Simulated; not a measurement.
# Na6BeO4 at 2 levels of theory: results, times and hardware

The system is a periodic cell of composition Na6BeO4. A run at the r²SCAN level (22 atoms, 4×4×4 k mesh) took 86 s, on 1 thread of an Arm Neoverse V1.

Cell: 22 atoms, space group P6_3mc, edges of 7.315, 7.315 and 5.768 Å, angles of 90°, 90° and 120°, 12.15 Å³ per atom. Single points with forces, stress, populations and field gradients, run with an electronic-structure code. Settings: a 4×4×4 k mesh; no spin polarisation. Hardware for each run: 1 thread of an Arm Neoverse V1.

| Method | Basis | Gap (eV) | Pressure (GPa) | Largest force (eV/Å) | Wall time |
| --- | --- | --- | --- | --- | --- |
| PBE | PAW, 420 eV | 1.99 | 0.1 | 0.028 | 43 s |
| r²SCAN | PAW, 500 eV | 2.49 | −3.1 | 0.108 | 86 s |

No cost ratio is given, since the runs differ in settings.

The r²SCAN run was launched with `dft run input.yaml --threads 1 --pin off --max-ram 2560MiB --backend cpu --events-out ev --progress --plain --runs-dir out`.

Times are wall-clock times, each measured once on a host shared with other jobs, which makes it rough. The program was a development build of December 2026, and later builds may differ in speed. Gaps are read on the k mesh, which can miss the band edges. Results belong to these settings; their convergence is not shown here.
